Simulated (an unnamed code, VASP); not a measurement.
MgCd2 at 2 levels of theory: results, times and hardware

The system is a crystal of composition MgCd2. A relaxation of cell and atoms at the r²SCAN+rVV10 level (6 atoms, 8×8×2 k mesh) needed 72 min in VASP, with 1 MPI rank on an Intel Xeon.

Starting cell: 6 atoms, space group C2/m, edges of 3.184, 3.184 and 14.880 Å, angles of 103.1°, 103.1° and 60.1°, 21.03 Å³ per atom. Relaxation of cell and atoms, run with VASP 6.6.1. Settings: plane waves to 660 eV with PAW (Cd, Mg); an 8×8×2 k mesh; no spin polarisation. r²SCAN+rVV10 took 72 min with 1 MPI rank on an Intel Xeon. Result: relaxed volume 21.24 Å³/atom, no gap.

The time of r²SCAN+rVV10 includes a first relaxation with PBE, which took 24 min.

Starting cell: 6 atoms, space group C2/m, edges of 3.074, 3.074 and 15.749 Å, angles of 96.3°, 96.3° and 60°, 21.30 Å³ per atom. Relaxation of cell and atoms, computed with the unnamed code. Settings: plane waves to 420 eV with PAW; an 8×8×2 k mesh; no spin polarisation; PBEsol. Result: relaxed volume 21.03 Å³/atom, no gap.

Each step of the r²SCAN+rVV10 run was launched with:
    mpirun -np 1 vasp_std > vasp.out

Each time is the wall time of a single run on a host shared with other jobs, which makes it rough. The unnamed code was a development build of December 2026. Results belong to these settings; their convergence is not shown here.
